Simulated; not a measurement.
# What HF and r²SCAN cost for CH8InSi2

CH8InSi2 (SMILES C[SiH+][InH][SiH3]) has 12 atoms, and is taken here with a charge of +1 and with spin multiplicity 1. A run at the r²SCAN-D4/def2-SVP level (116 basis functions) needed 1.4 s, on 2 threads of an Intel Xeon 6975P-C (Granite Rapids). Every run below took under ten seconds.

Neighbour distances include: In–Si 2.69 to 2.82 Å, Si–C 1.91 Å, In–H 1.85 Å, Si–H 1.47 to 1.49 Å. Single points, computed with an electronic-structure code. Hardware for each run: 2 threads of an Intel Xeon 6975P-C (Granite Rapids).
- r²SCAN-D4 (def2-SVP, 116 functions; no search from other starts; core potential): 1.4 s; energy −811.49490 hartree, HOMO–LUMO gap 2.75 eV
- HF (STO-3G, 58 functions): 0.40 s; energy −6295.97123 hartree

No cost ratio is given, since the runs differ in settings.

The r²SCAN-D4/def2-SVP run was launched with `dft run input.yaml --threads 2 --pin off --max-ram 4350MiB --events-out events.jsonl --progress --plain --runs-dir runs`.

Each time is the wall time of a single run on a host shared with other jobs, which makes it rough. The times of the program are those of a development build of December 2026. Unless noted, its times include a search for a lower state from other starts. The results hold for the settings shown, and need not be converged.
